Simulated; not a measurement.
# The cost of calculations on Li3Si6

Li3Si6 has 9 atoms, and is taken here as neutral and with spin multiplicity 2. A run at the CCSD(T)/def2-SVP level (135 basis functions) needed 15 s, on 4 threads of an AMD EPYC 9R45 (Zen 5), building on an earlier run. Every run below took under a minute.

Neighbour distances: Si–Si 2.37 to 2.64 Å, Li–Si 2.41 to 2.87 Å, Li–Li 3.11 Å. Single points, run with an electronic-structure code. Settings: unrestricted; no search from other starts. Each run used 4 threads of an AMD EPYC 9R45 (Zen 5).

| Method | Basis | Energy (hartree) | Correlation energy (hartree) | Dipole (D) | Wall time | Notes |
| --- | --- | --- | --- | --- | --- | --- |
| BLYP-D4 | def2-TZVP (264 functions) | −1759.61110 | – | – | 3.3 s | started from an earlier run |
| PBE-D4 | def2-TZVP (264 functions) | −1758.71343 | – | 9.22 | 3.6 s | started from an earlier run; also forces |
| r²SCAN-D4 | def2-TZVP (264 functions) | −1759.45621 | – | – | 8.0 s | started from an earlier run |
| HF | STO-3G (69 functions) | −1735.62123 | – | – | 0.35 s |  |
| PBE0-D4 | def2-TZVP (264 functions) | −1758.85970 | – | – | 9.0 s | started from an earlier run |
| r²SCAN0-D4 | def2-TZVP (264 functions) | −1759.42047 | – | – | 14 s | started from an earlier run |
| r²SCANh-D4 | def2-TZVP (264 functions) | −1759.44144 | – | – | 13 s | started from an earlier run |
| MP2 | def2-TZVP (264 functions) | −1756.77576 | −0.85872 | – | 6.5 s | 30 frozen orbitals; started from an earlier run |
| CCSD(T) | def2-SVP (135 functions) | −1755.99003 | −0.68958 | – | 15 s | 30 frozen orbitals; started from an earlier run |

No ratio to PBE-D4/def2-TZVP is drawn for the higher levels, since the runs differ in settings.

The CCSD(T)/def2-SVP run was launched with `dft run in.yaml --threads 4 --pin off --events-out ev --progress --plain --max-ram 4787MiB`.

Times are wall-clock times, each measured once on a shared host, where other jobs can slow it. The times of the program are those of a development build of December 2026. Results belong to these settings; their convergence is not shown here.
